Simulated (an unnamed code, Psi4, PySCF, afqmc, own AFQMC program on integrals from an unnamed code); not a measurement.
How long does CCSD(T) take for C2H5O?

C2H5O has 8 atoms, and is taken here as neutral and with spin multiplicity 2. A run at the CCSD(T)/cc-pVQZ level (315 basis functions) took 54 s in the unnamed code, on one NVIDIA H100 GPU and 2 threads of an AMD EPYC 7R13 (Zen 3).

Neighbour distances: C–O 1.39 Å, C–C 1.53 Å, C–H 1.09 to 1.10 Å. Single points, run with the unnamed code.

Method          Basis                    Energy (hartree)  Correlation energy (hartree)  Wall time  Hardware                                            Notes
PBE             cc-pVQZ (315 functions)  −154.24358        –                             22 s       1 × NVIDIA H100 + 2 threads, AMD EPYC 7R13 (Zen 3)  unrestricted
r²SCAN          cc-pVQZ (315 functions)  −154.34998        –                             20 s       1 × NVIDIA H100 + 2 threads, AMD EPYC 7R13 (Zen 3)  unrestricted
HF              cc-pVQZ (315 functions)  −153.52935        –                             35 s       1 thread, AMD EPYC 7R13 (Zen 3)                     unrestricted
B3LYP           cc-pVQZ (315 functions)  −154.44461        –                             19 s       1 × NVIDIA H100 + 2 threads, AMD EPYC 7R13 (Zen 3)  unrestricted
PBE0            cc-pVQZ (315 functions)  −154.25733        –                             22 s       1 × NVIDIA H100 + 2 threads, AMD EPYC 7R13 (Zen 3)  unrestricted
ωB97M-V         cc-pVQZ (315 functions)  −154.36200        –                             23 s       1 × NVIDIA H100 + 2 threads, AMD EPYC 7R13 (Zen 3)  unrestricted
B2PLYP          cc-pVQZ (315 functions)  −154.31958        –                             29 s       1 × NVIDIA H100 + 2 threads, AMD EPYC 7R13 (Zen 3)  3 frozen orbitals; unrestricted
RPA@PBE         cc-pVQZ (315 functions)  −154.49173        −1.00660                      26 s       1 × NVIDIA H100 + 2 threads, AMD EPYC 7R13 (Zen 3)  3 frozen orbitals; unrestricted
SC-NEVPT2(9,9)  6-31G* (55 functions)    −153.85828        –                             27 s       1 thread, AMD EPYC 7R13 (Zen 3)                     frozen core; restricted open-shell
CCSD(T)         cc-pVQZ (315 functions)  −154.16495        −0.63560                      54 s       1 × NVIDIA H100 + 2 threads, AMD EPYC 7R13 (Zen 3)  3 frozen orbitals; unrestricted
CCSDT(Q)        cc-pVDZ (67 functions)   −153.95791        −0.48664                      63 s       1 × NVIDIA H100 + 2 threads, AMD EPYC 7R13 (Zen 3)  3 frozen orbitals; unrestricted
CCSDTQ          STO-3G (20 functions)    −151.69972        −0.15938                      3.8 min    1 thread, AMD EPYC 7R13 (Zen 3)                     3 frozen orbitals; unrestricted

No ratio to PBE/cc-pVQZ is drawn for the higher levels, because of different hardware or settings or searches for a lower state. A busy host probably lengthened several of these runs.

Another geometry was used too. Neighbour distances: C–O 1.33 Å, C–C 1.55 Å, C–H 1.10 to 1.14 Å. Single points, computed with Psi4 1.11. Settings: def2-SVPD (103 functions); unrestricted.

Method  Energy (hartree)  Correlation energy (hartree)  Dipole (D)  Notes
PBE     −154.06886        –                             2.24        also forces
r²SCAN  −154.16852        –                             2.12        also forces
HF      −153.34389        –                             1.86        also forces
PBE0    −154.08146        –                             2.11        also forces
B2PLYP  −154.09847        –                             –           3 frozen orbitals; density fitting for correlation
MP2     −153.79412        −0.45023                      –           3 frozen orbitals
MP3     −153.83020        −0.48631                      –           3 frozen orbitals
CCSD    −153.83925        −0.49536                      –           3 frozen orbitals

MP2 gives 91 % of the correlation energy of CCSD.

Another geometry was used too. Neighbour distances: C–O 1.35 Å, C–C 1.52 Å, C–H 1.10 to 1.12 Å. Single point, run with afqmc (an in-house AFQMC program). Settings: def2-TZVP (123 functions); unrestricted; 19 correlated electrons; integrals made beforehand. AFQMC/HF (phaseless, with the HF trial state; statistical error 1.17 millihartree) result: energy −154.11171 hartree.

Another geometry was used too. Neighbour distances: C–O 1.36 Å, C–C 1.52 Å, C–H 1.09 to 1.11 Å. The geometry need not be a minimum. Single points, computed with PySCF 2.14.0. Settings: unrestricted.

Method   Basis                        Energy (hartree)  Correlation energy (hartree)  Dipole (D)  Notes
PBE      aug-cc-pVDZ (114 functions)  −154.19635        –                             2.22
r²SCAN   aug-cc-pVDZ (114 functions)  −154.30204        –                             2.13
B3LYP    aug-cc-pVDZ (114 functions)  −154.39306        –                             2.16
B2PLYP   aug-cc-pVDZ (114 functions)  −154.23243        –                             –           3 frozen orbitals
CCSD(T)  BFD-VDZ (64 functions)       −30.17420         −0.48548                      –           core potential

The CCSD(T)/cc-pVQZ run was launched with:
    dft run in.yaml --threads 2 --pin off --events-out ev --progress --plain --max-ram 24576MiB --backend cuda --devices 0, --max-vram 18GiB

Each time is the wall time of a single run on a host shared with other jobs, which makes it rough. Other jobs may have used the GPU too. The times of the unnamed code are those of a development build of December 2026. Unless noted, its times include a search for a lower state from other starts. Results belong to these settings; their convergence is not shown here.
